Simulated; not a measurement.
# How long does r²SCAN take for CHAlS2?

CHAlS2 (SMILES [S][Al]1[CH][S]1) has 5 atoms, and is taken here as neutral and with spin multiplicity 3, which need not be its ground state. A run at the r²SCAN-D4/def2-SVP level (73 basis functions) finished in 7.2 s, on 1 thread of an Intel Xeon at 2.5 GHz (Skylake/Cascade Lake). Every run below took under ten seconds.

Neighbour distances: Al–S 2.09 to 2.42 Å, C–S 1.74 Å, Al–C 1.93 Å, C–H 1.08 Å. Single points, computed with an electronic-structure code. Settings: unrestricted. Each run used 1 thread of an Intel Xeon at 2.5 GHz (Skylake/Cascade Lake).

| Method | Basis | Energy (hartree) | Wall time | Notes |
| --- | --- | --- | --- | --- |
| r²SCAN-D4 | def2-SVP (73 functions) | −1077.02553 | 7.2 s | no search from other starts |
| HF | STO-3G (33 functions) | −1063.25628 | 7.5 s |  |

No cost ratio is given, since the runs differ in settings.

The r²SCAN-D4/def2-SVP run was launched with `dft run input.yaml --threads 1 --pin off --max-ram 2610MiB --events-out events.jsonl --progress --plain --runs-dir runs`.

Each time is the wall time of a single run on a host shared with other jobs, which makes it rough. The times of the program are those of a development build of December 2026. Unless noted, its times include a search for a lower state from other starts. Results belong to these settings; their convergence is not shown here.
